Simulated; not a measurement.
# Pt2H2 at 9 levels of theory: results, times and hardware

Pt2H2 has 4 atoms, and is taken here as neutral and with spin multiplicity 1. A run at the CCSD(T)/def2-TZVPP level (140 basis functions) needed 39 s, on 4 threads of an Arm Neoverse V2, building on an earlier run. Every run below took under a minute.

Neighbour distances: Pt–Pt 2.44 Å, Pt–H 1.51 Å. Single points, computed with an electronic-structure code. Settings: core potential; started from an earlier run. Each run used 4 threads of an Arm Neoverse V2.

| Method | Basis | Energy (hartree) | Correlation energy (hartree) | HOMO–LUMO gap (eV) | Wall time | Notes |
| --- | --- | --- | --- | --- | --- | --- |
| BLYP-D4 | def2-TZVP (92 functions) | −239.86019 | – | 0.80 | 0.80 s | no search from other starts |
| PBE-D4 | def2-TZVP (92 functions) | −239.97072 | – | 0.85 | 0.65 s | no search from other starts |
| B97M-V | def2-TZVP (92 functions) | −239.83014 | – | 1.25 | 3.0 s | no search from other starts |
| r²SCAN-D4 | def2-TZVP (92 functions) | −239.97755 | – | 1.23 | 1.4 s | no search from other starts |
| CAM-B3LYP-D4 | def2-TZVP (92 functions) | −239.75322 | – | 5.37 | 0.90 s | no search from other starts |
| PBE0-D4 | def2-TZVP (92 functions) | −239.84860 | – | 3.09 | 0.95 s |  |
| MP2 | def2-TZVP (92 functions) | −238.88022 | −0.93325 | – | 0.55 s | no frozen orbitals; no search from other starts |
| RPA@PBE | def2-TZVP (92 functions) | −239.10192 | −1.20792 | – | 1.4 s | no frozen orbitals; no search from other starts |
| CCSD(T) | def2-TZVPD (104 functions) | −238.84279 | −0.89532 | – | 14 s | no frozen orbitals; no search from other starts |
| CCSD(T) | def2-TZVPP (140 functions) | −239.19419 | −1.24180 | – | 39 s | no frozen orbitals; no search from other starts |

No ratio to PBE-D4/def2-TZVP is drawn for the higher levels, because of different settings or a start from an earlier run.

The CCSD(T)/def2-TZVPP run was launched with `dft run in.yaml --threads 4 --pin off --events-out ev --progress --plain --max-ram 3916MiB`.

Times are wall-clock times, each measured once on a host shared with other jobs, which makes it rough. The times of the program are those of a development build of December 2026. Unless noted, its times include a search for a lower state from other starts. Results belong to these settings; their convergence is not shown here.
